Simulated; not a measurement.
Al2SiH5F at 2 levels of theory: results, times and hardware

Al2SiH5F has 9 atoms, and is taken here as neutral and with spin multiplicity 1. A run at the r²SCAN-D4/def2-SVP level (93 basis functions) finished in 4.5 s, on 1 thread of an Intel Xeon at 2.5 GHz (Skylake/Cascade Lake). Every run below took under ten seconds.

Neighbour distances: Al–Si 2.40 to 2.45 Å, Al–Al 2.65 Å, Al–F 1.67 Å, Al–H 1.58 to 1.74 Å. No bond of normal length joins Al2SiH3F, H and H, which come within 0.84 Å. Single points, run with an electronic-structure code. Hardware for each run: 1 thread of an Intel Xeon at 2.5 GHz (Skylake/Cascade Lake).

Method     Basis                    Energy (hartree)  Wall time  Notes
r²SCAN-D4  def2-SVP (93 functions)  −876.69580        4.5 s      no search from other starts
HF         STO-3G (37 functions)    −864.35620        0.67 s

No ratio is drawn from the two times, since the runs differ in settings.

The r²SCAN-D4/def2-SVP run was launched with:
    dft run input.yaml --threads 1 --pin off --max-ram 2610MiB --events-out events.jsonl --progress --plain --runs-dir runs

Each time is the wall time of a single run on a shared host, where other jobs can slow it. The times of the program are those of a development build of December 2026. Unless noted, its times include a search for a lower state from other starts. Results belong to these settings; their convergence is not shown here.
